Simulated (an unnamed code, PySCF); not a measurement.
# How long does PBE0 take for C5H3N3S?

C5H3N3S (SMILES C=Cc1nsnc1C#N) has 12 atoms, and is taken here as neutral and with spin multiplicity 1. An NMR calculation at the PBE0/pcSseg-1 level (175 basis functions) took 28 s in PySCF, on 1 thread of an Arm Neoverse V1.

Neighbour distances: N–S 1.61 to 1.62 Å, C–N 1.15 to 1.32 Å, C–C 1.33 to 1.44 Å, C–H 1.08 Å. NMR calculations, computed with PySCF 2.14.0 (with in-house routines). Settings: density fitting. Each one ran with 1 thread of an Arm Neoverse V1.
- OPBE (def2-SVPD, 211 functions): 43 s; mean C shielding 69.9 ppm, mean H shielding 24.80 ppm, HOMO–LUMO gap 3.40 eV
- PBE0 (pcSseg-1, 175 functions; also field gradients and fields on a grid): 28 s; mean C shielding 49.0 ppm, mean H shielding 24.61 ppm, HOMO–LUMO gap 5.18 eV
- ωB97X-D (pcSseg-1, 175 functions; continuum solvent, dimethylsulfoxide): 27 s; mean C shielding 47.2 ppm, mean H shielding 24.53 ppm, HOMO–LUMO gap 8.54 eV

No ratio to OPBE/def2-SVPD is drawn for PBE0/pcSseg-1 or ωB97X-D/pcSseg-1, since the runs differ in settings.

Neighbour distances: N–S 1.61 to 1.62 Å, C–N 1.15 to 1.32 Å, C–C 1.33 to 1.44 Å, C–H 1.08 Å. Single point, computed with the unnamed code. Settings: def2-SVP (145 functions); no search from other starts; r²SCAN-D4 on 4 threads of an Arm Neoverse V1. Result: energy −754.10573 hartree.

The r²SCAN-D4/def2-SVP run was launched with `dft run input.yaml --threads 4 --pin off --max-ram 7830MiB --events-out events.jsonl --progress --plain --runs-dir runs`.

Times are wall-clock times, each measured once on a host shared with other jobs, which makes it rough. The results hold for the settings shown, and need not be converged.
